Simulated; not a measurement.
The cost of calculations on Al2Si

Al2Si has 3 atoms, and is taken here as neutral and with spin multiplicity 3, which need not be its ground state. A run at the CCSD(T)/def2-TZVPP level (126 basis functions) needed 2.8 s, on 4 threads of an Arm Neoverse V2, building on an earlier run.

Neighbour distances: Al–Si 2.36 Å, Al–Al 2.88 Å. Single points, run with an electronic-structure code. Settings: unrestricted; no search from other starts; started from an earlier run. Each run used 4 threads of an Arm Neoverse V2.

Method      Basis                       Energy (hartree)  Correlation energy (hartree)  Wall time  Notes
PBE-D4      def2-TZVP (111 functions)   −773.87870        –                             0.90 s
r²SCAN-D4   def2-TZVP (111 functions)   −774.20073        –                             2.5 s
HF          def2-TZVP (111 functions)   −772.69706        –                             1.0 s
LC-ωPBE     def2-TZVP (111 functions)   −773.97695        –                             2.5 s
r²SCANh-D4  def2-TZVP (111 functions)   −774.19403        –                             2.7 s
ωB97M-V     def2-TZVP (111 functions)   −774.22371        –                             13 s
MP2         def2-TZVP (111 functions)   −772.90304        −0.20597                      0.65 s     15 frozen orbitals
RPA@PBE     def2-TZVP (111 functions)   −773.07203        −0.41143                      1.2 s      15 frozen orbitals
CCSD(T)     def2-TZVPP (126 functions)  −772.95416        −0.25697                      2.8 s      15 frozen orbitals

No ratio to PBE-D4/def2-TZVP is drawn for the higher levels, because of different settings or a start from an earlier run. ⟨S²⟩ of the unrestricted determinant reaches 2.19, against 2.00 for a pure spin state. The T1 diagnostic reaches 0.046, so coupled cluster is less dependable here than usual.

The CCSD(T)/def2-TZVPP run was launched with:
    dft run in.yaml --threads 4 --pin off --events-out ev --progress --plain --max-ram 3916MiB

Each time is the wall time of a single run on a host shared with other jobs, which makes it rough. The program was a development build of December 2026, and later builds may differ in speed. The results hold for the settings shown, and need not be converged.
